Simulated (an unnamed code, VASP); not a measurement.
# The cost of calculations on MoGeO5

The system is a crystal of composition MoGeO5. A relaxation of cell and atoms at the r²SCAN+rVV10 level (7 atoms, 8×8×8 k mesh) needed 84 s in the unnamed code, on 4 threads of an Arm Neoverse V1.

Starting cell: 7 atoms, space group Immm, edges of 5.103 Å, angles of 140.4°, 107.5° and 86°, 11.14 Å³ per atom. Relaxation of cell and atoms, computed with the unnamed code. Settings: plane waves to 500 eV with PAW; an 8×8×8 k mesh; no spin polarisation. r²SCAN+rVV10 took 84 s on 4 threads of an Arm Neoverse V1. Result: relaxed volume 11.06 Å³/atom, gap 0.17 eV.

The cell is the same as at the start above. Single point with forces and stress, computed with VASP 6.6.1. Settings: plane waves to 520 eV with PAW (Ge_d, Mo_sv, O); an 8×8×8 k mesh; no spin polarisation; PBEsol. Result: no gap, pressure 0.1 GPa, largest force 0.069 eV/Å.

The r²SCAN+rVV10 run was launched with `dft run input.yaml --threads 4 --pin off --max-ram 4608MiB --backend cpu --events-out ev --progress --plain --runs-dir out`.

Each time is the wall time of a single run on a shared host, where other jobs can slow it. The unnamed code was a development build of December 2026, and later builds may differ in speed. Gaps are read on the k mesh, which can miss the band edges. Results belong to these settings; their convergence is not shown here.
